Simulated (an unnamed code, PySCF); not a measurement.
# C4H8F2O2 at 3 levels of theory: results, times and hardware

C4H8F2O2 (SMILES COC(F)(CF)OC) has 16 atoms, and is taken here as neutral and with spin multiplicity 1.

Neighbour distances: C–F 1.36 to 1.39 Å, C–O 1.36 to 1.43 Å, C–C 1.54 Å, C–H 1.09 Å. Single points, computed with the unnamed code. Hardware for each run: 4 threads of an Arm Neoverse V1.

| Method | Basis | Energy (hartree) | Wall time | Notes |
| --- | --- | --- | --- | --- |
| r²SCAN-D4 | def2-SVP (152 functions) | −506.71453 | 2.1 s | no search from other starts |
| HF | STO-3G (48 functions) | −498.03965 | 0.20 s |  |

No cost ratio is given, since the runs differ in settings.

Another geometry was used too. Neighbour distances: C–F 1.37 to 1.39 Å, C–O 1.36 to 1.41 Å, C–C 1.52 Å, C–H 1.10 Å. NMR calculation, run with PySCF 2.14.0 (with in-house routines). Settings: pcSseg-1 (176 functions); density fitting; continuum solvent, methanol; PBE0. Result: mean C shielding 107.1 ppm, mean H shielding 27.36 ppm, HOMO–LUMO gap 9.89 eV.

The r²SCAN-D4/def2-SVP run was launched with `dft run input.yaml --threads 4 --pin off --max-ram 7830MiB --events-out events.jsonl --progress --plain --runs-dir runs`.

Times are wall-clock times, each measured once on a host shared with other jobs, which makes it rough. The times of the unnamed code are those of a development build of December 2026. Unless noted, its times include a search for a lower state from other starts. The results hold for the settings shown, and need not be converged.
